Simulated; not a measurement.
# C2H3BSi at 3 levels of theory: results, times and hardware

C2H3BSi has 7 atoms, and is taken here as neutral and with spin multiplicity 1. A run at the CCSD(T)/def2-TZVP level (148 basis functions) took 29 s, on 1 thread of an AMD EPYC 7R43 (Zen 3). Every run below took under a minute.

Neighbour distances include: Si–C 1.86 Å, C–C 1.74 Å, B–C 1.50 Å, C–H 1.10 Å. Single points, run with an electronic-structure code. Each run used 1 thread of an AMD EPYC 7R43 (Zen 3).

| Method | Basis | Energy (hartree) | Correlation energy (hartree) | HOMO–LUMO gap (eV) | Dipole (D) | Wall time | Notes |
| --- | --- | --- | --- | --- | --- | --- | --- |
| PBE0 | def2-TZVPD (181 functions) | −392.05684 | – | 5.48 | 0.88 | 8.4 s | also forces |
| CCSD(T) | def2-TZVP (148 functions) | −391.60821 | −0.56243 | – | – | 29 s | 8 frozen orbitals |

No cost ratio is given, since the runs differ in settings.

Another geometry was used too. Neighbour distances include: Si–C 1.89 Å, C–C 1.65 Å, B–C 1.50 Å, C–H 1.08 Å. Single point, run with an electronic-structure code. Settings: def2-SVP (75 functions); no search from other starts. r²SCAN-D4 took 1.6 s on 1 thread of an AMD EPYC 7R43 (Zen 3). Result: energy −392.00008 hartree.

The CCSD(T)/def2-TZVP run was launched with `dft run input.yaml --threads 1 --pin off --max-ram 2610MiB --events-out events.jsonl --progress --plain --runs-dir runs`.

Times are wall-clock times, each measured once on a shared host, where other jobs can slow it. The program was a development build of December 2026, and later builds may differ in speed. Unless noted, its times include a search for a lower state from other starts. Results belong to these settings; their convergence is not shown here.
